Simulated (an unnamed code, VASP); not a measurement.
# HfTaNO3: results and run times by method

The system is a crystal of composition HfTaNO3. A run at the G₀W₀@HSE06 level (6 atoms, 4×4×4 k mesh) finished in 41 s in the unnamed code, on one NVIDIA H100 GPU and 2 threads of an AMD EPYC 7R13 (Zen 3).

Cell: 6 atoms, space group Pmm2, edges of 3.523, 3.590 and 5.294 Å, angles of 90°, 11.16 Å³ per atom. Single points, run with the unnamed code. Settings: no spin polarisation.

| Method | Basis | k mesh | Gap (eV) | Pressure (GPa) | Largest force (eV/Å) | Wall time | Hardware | Notes |
| --- | --- | --- | --- | --- | --- | --- | --- | --- |
| PBE | PAW, 420 eV | 6×6×4 | 1.91 | 0.3 | 0.159 | 24 s | 1 thread, Intel Xeon at 2.5 GHz (Skylake/Cascade Lake) | also forces and stress |
| r²SCAN | PAW, 500 eV | 8×8×5 | 2.24 | −5.6 | 0.298 | 67 s | 1 thread, Intel Xeon at 2.3 GHz | also forces, stress, bands on a path and band characters |
| HSE06 | PAW, 420 eV | 6×6×4 | 3.01 | −6.7 | 0.385 | 57 s | 1 × NVIDIA H100 + 2 threads, AMD EPYC 7R13 (Zen 3) | also forces, stress and bands on a path |
| PBE0 | PAW, 420 eV | 6×6×4 | 3.72 | −6.7 | 0.380 | 58 s | 1 × NVIDIA H100 + 2 threads, AMD EPYC 7R13 (Zen 3) | also forces, stress and bands on a path |
| G₀W₀@HSE06 | PAW, 420 eV | 4×4×4 | 3.05 | – | – | 41 s | 1 × NVIDIA H100 + 2 threads, AMD EPYC 7R13 (Zen 3) | 152 empty bands; screening to 100 eV; contour deformation |
| G₀W₀@PBEsol | PAW, 420 eV | 4×4×4 | 2.85 | – | – | 19 s | 1 × NVIDIA H100 + 2 threads, AMD EPYC 7R13 (Zen 3) | 337 empty bands; screening to 170 eV; contour deformation |

No ratio to PBE is drawn for the higher levels, since the runs differ in hardware and settings. From PBE to HSE06 the gap goes from 1.91 to 3.01 eV. The 3.05 eV of G₀W₀@HSE06 is a quasiparticle gap; its starting point has 3.01 eV.

The cell is the same as above. Single points, computed with VASP 6.6.1. Settings: no spin polarisation.

| Method | Basis | k mesh | Gap (eV) | Pressure (GPa) | Largest force (eV/Å) | Hardware | Notes |
| --- | --- | --- | --- | --- | --- | --- | --- |
| PBE | PAW (Hf_pv, N, O, Ta_pv), 520 eV | 8×8×5 | 1.90 | −0.8 | 0.048 | 1 MPI rank, AMD EPYC 9R45 (Zen 5) | also forces, stress and fields on a grid |
| r²SCAN | PAW (Hf_pv, N, O, Ta_pv), 660 eV | 8×8×5 | 2.24 | −6.7 | 0.186 | 1 MPI rank, Intel Xeon | also forces and stress |
| HSE06 | PAW (Hf_pv, N, O, Ta_pv), 520 eV | 4×4×4 | 2.95 | −8.7 | 0.306 | 1 MPI rank, AMD EPYC (Zen 5) | also forces, stress and fields on a grid |
| G₀W₀@PBEsol | PAW (Hf_sv_GW, N_GW, O_GW, Ta_sv_GW), 500 eV | 4×4×4 | 2.77 | – | – | 1 MPI rank, Intel Xeon Platinum 8488C (Sapphire Rapids) | 176 bands; screening to 100 eV; PRECFOCK = Fast |

The 2.77 eV of G₀W₀@PBEsol is a quasiparticle gap; its starting point has 1.84 eV.

The starting cell is the same as above. Relaxations of cell and atoms, computed with the unnamed code. Settings: an 8×8×5 k mesh; no spin polarisation. Each one ran with 1 thread of an Intel Xeon at 2.3 GHz.

| Method | Basis | Relaxed volume (Å³/atom) | Gap (eV) | Wall time | Notes |
| --- | --- | --- | --- | --- | --- |
| PBE | PAW, 420 eV | 11.21 | 1.93 | 94 s |  |
| r²SCAN | PAW, 500 eV | 10.92 | 2.30 | 2.6 min | also fields on a grid |

No cost ratio is given, since the runs differ in settings.

The r²SCAN (unnamed code, relaxation) run was launched with `dft run input.yaml --threads 1 --pin off --max-ram 3584MiB --backend cpu --events-out ev --progress --plain --runs-dir out`.

Each time is the wall time of a single run on a shared host, where other jobs can slow it. Other jobs may have used the GPU too. The times of the unnamed code are those of a development build of December 2026. Gaps are read on the k mesh, which can miss the band edges. The results hold for the settings shown, and need not be converged.
